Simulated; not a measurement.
Timings for CH5BSe: PBE, CCSD(T) and more

CH5BSe has 8 atoms, and is taken here as neutral and with spin multiplicity 1. A run at the CCSD(T)/def2-TZVPP level (180 basis functions) finished in 48 s, on 2 threads of an Arm Neoverse V2. Every run below took under a minute.

Neighbour distances include: C–Se 1.84 Å, B–C 1.46 Å, Se–H 1.50 Å, C–H 1.08 Å. Single points, run with an electronic-structure code. Settings: def2-TZVPP (180 functions). Hardware for each run: 2 threads of an Arm Neoverse V2.

Method     Energy (hartree)  Correlation energy (hartree)  HOMO–LUMO gap (eV)  Wall time  Notes
PBE-D4     −2466.99021       –                             –                   1.7 s
r²SCAN-D4  −2467.39312       –                             –                   3.4 s
B3LYP-D4   −2467.50373       –                             –                   2.4 s
PBE0-D4    −2467.07867       –                             5.82                2.3 s
ωB97M-V    −2467.26321       –                             –                   8.0 s
CCSD(T)    −2465.85202       −0.62448                      –                   48 s       11 frozen orbitals

At the same numerical settings on the same kind of machine, r²SCAN-D4 took about 2.0 times as long as PBE-D4, ωB97M-V about 4.7 times and CCSD(T) about 28 times.

The CCSD(T) run was launched with:
    dft run in.yaml --threads 2 --pin off --events-out ev --progress --plain --max-ram 4352MiB

Times are wall-clock times, each measured once on a host shared with other jobs, which makes it rough. The times of the program are those of a development build of December 2026. Unless noted, its times include a search for a lower state from other starts. The results hold for the settings shown, and need not be converged.
